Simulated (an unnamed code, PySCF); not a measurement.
# What CCSD(T) cost for C5H8B2S

C5H8B2S (SMILES BCBc1cccs1) has 16 atoms, and is taken here as neutral and with spin multiplicity 1. A run at the CCSD(T)/def2-SVP level (156 basis functions) needed 30 s in the unnamed code, on 4 threads of an Arm Neoverse V2.

Neighbour distances include: C–S 1.71 to 1.75 Å, C–C 1.36 to 1.40 Å, B–C 1.53 to 1.58 Å, C–H 1.07 to 1.09 Å. NMR calculations with field gradients, run with PySCF 2.14.0 (with in-house routines). Settings: density fitting. Each one ran with 1 thread of an Arm Neoverse V1.
- B97-D (ANO-RCC-VDZP, 156 functions; also a triplet excitation): mean C shielding 66.6 ppm, mean H shielding 25.12 ppm, HOMO–LUMO gap 3.40 eV
- PBE0 (pcSseg-1, 183 functions): mean C shielding 58.3 ppm, mean H shielding 24.92 ppm, HOMO–LUMO gap 5.14 eV

Another geometry was used too. Neighbour distances include: C–S 1.70 to 1.74 Å, C–C 1.38 to 1.41 Å, B–C 1.53 to 1.57 Å, C–H 1.09 to 1.10 Å. Single points, run with the unnamed code. Hardware for each run: 4 threads of an Arm Neoverse V2.
- MP2 (def2-TZVPP, 371 functions; 12 frozen orbitals): 9.6 s; energy −642.15263 hartree, correlation energy −1.18044 hartree
- CCSD(T) (def2-SVP, 156 functions; 12 frozen orbitals): 30 s; energy −641.63794 hartree, correlation energy −1.07050 hartree

No ratio is drawn from the two times, since the runs differ in settings.

Neighbour distances include: C–S 1.71 to 1.75 Å, C–C 1.36 to 1.40 Å, B–C 1.53 to 1.58 Å, C–H 1.07 to 1.09 Å. Single point, run with the unnamed code. Settings: def2-SVP (156 functions); no search from other starts. r²SCAN-D4 took 1.8 s on 4 threads of an Arm Neoverse V2. Result: energy −642.73047 hartree.

The CCSD(T)/def2-SVP run was launched with `dft run input.yaml --threads 4 --pin off --max-ram 7830MiB --events-out events.jsonl --progress --plain --runs-dir runs`.

Times are wall-clock times, each measured once on a host shared with other jobs, which makes it rough. The unnamed code was a development build of December 2026, and later builds may differ in speed. Unless noted, its times include a search for a lower state from other starts. The results hold for the settings shown, and need not be converged.
